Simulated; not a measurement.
# C2H3F2 at 6 levels of theory: results, times and hardware

C2H3F2 has 7 atoms, and is taken here with a charge of +1 and with spin multiplicity 1. A run at the CCSD(T)/def2-TZVPP level (166 basis functions) needed 44 s, on 2 threads of an Arm Neoverse V1. Every run below took under a minute.

Neighbour distances: C–F 1.25 Å, C–C 1.29 Å, F–H 0.95 Å, C–H 1.08 to 1.09 Å. No bond of normal length joins C2H2F and HF, which come within 1.68 Å. Single points, run with an electronic-structure code. Settings: def2-TZVPP (166 functions). Hardware for each run: 2 threads of an Arm Neoverse V1.
- PBE-D4: 1.4 s; energy −277.12061 hartree
- r²SCAN-D4: 3.3 s; energy −277.27609 hartree
- B3LYP-D4: 2.0 s; energy −277.40971 hartree
- PBE0-D4: 1.9 s; energy −277.11854 hartree, HOMO–LUMO gap 7.18 eV
- ωB97M-V: 6.5 s; energy −277.31918 hartree
- CCSD(T) (4 frozen orbitals): 44 s; energy −276.93121 hartree, correlation energy −0.85738 hartree

On like hardware and at like settings, r²SCAN-D4 took about 2.3 times as long as PBE-D4, ωB97M-V about 4.7 times and CCSD(T) about 31 times.

The CCSD(T) run was launched with `dft run in.yaml --threads 2 --pin off --events-out ev --progress --plain --max-ram 4352MiB`.

Times are wall-clock times, each measured once on a host shared with other jobs, which makes it rough. The program was a development build of December 2026, and later builds may differ in speed. Unless noted, its times include a search for a lower state from other starts. The results hold for the settings shown, and need not be converged.
